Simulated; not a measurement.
# C2H2LiP: results and run times by method

C2H2LiP (SMILES [Li][CH]C#[PH+]) has 6 atoms, and is taken here with a charge of +1 and with spin multiplicity 2. A run at the r²SCAN-D4/def2-SVP level (65 basis functions) finished in 1.7 s, on 2 threads of an Arm Neoverse V2.

Neighbour distances include: C–P 1.73 Å, C–C 1.23 Å, Li–C 2.10 Å, P–H 1.41 Å. Single points, run with an electronic-structure code. Settings: unrestricted. Hardware for each run: 2 threads of an Arm Neoverse V2.

| Method | Basis | Energy (hartree) | Wall time | Notes |
| --- | --- | --- | --- | --- |
| r²SCAN-D4 | def2-SVP (65 functions) | −425.72380 | 1.7 s | no search from other starts |
| HF | STO-3G (26 functions) | −419.98299 | 0.12 s |  |

No cost ratio is given, since the runs differ in settings. ⟨S²⟩ of the unrestricted determinant reaches 0.97, against 0.75 for a pure spin state.

The r²SCAN-D4/def2-SVP run was launched with `dft run input.yaml --threads 2 --pin off --max-ram 4350MiB --events-out events.jsonl --progress --plain --runs-dir runs`.

Times are wall-clock times, each measured once on a host shared with other jobs, which makes it rough. The times of the program are those of a development build of December 2026. Unless noted, its times include a search for a lower state from other starts. Results belong to these settings; their convergence is not shown here.
